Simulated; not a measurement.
# Ag2CdSnS4 at 2 levels of theory: results, times and hardware

The system is a crystal of composition Ag2CdSnS4. A run at the r²SCAN level (8 atoms, 6×6×6 k mesh) finished in 46 s, on 2 threads of an Arm Neoverse V1. Every run below took under a minute.

Cell: 8 atoms, space group I-42m, edges of 7.215 Å, angles of 133.1°, 133.1° and 68.5°, 24.58 Å³ per atom. Single points with forces, stress and bands on a path, computed with an electronic-structure code. Settings: a 6×6×6 k mesh; no spin polarisation. Each run used 2 threads of an Arm Neoverse V1.

| Method | Basis | Gap (eV) | Pressure (GPa) | Largest force (eV/Å) | Wall time |
| --- | --- | --- | --- | --- | --- |
| PBE | PAW, 420 eV | 0.28 | 1.6 | 0.228 | 21 s |
| r²SCAN | PAW, 500 eV | 0.64 | 0.0 | 0.005 | 46 s |

No ratio is drawn from the two times, since the runs differ in settings.

The r²SCAN run was launched with `dft run input.yaml --threads 2 --pin off --max-ram 3686MiB --backend cpu --events-out ev --progress --plain --runs-dir out`.

Each time is the wall time of a single run on a shared host, where other jobs can slow it. The program was a development build of December 2026, and later builds may differ in speed. Gaps are read on the k mesh, which can miss the band edges. Results belong to these settings; their convergence is not shown here.
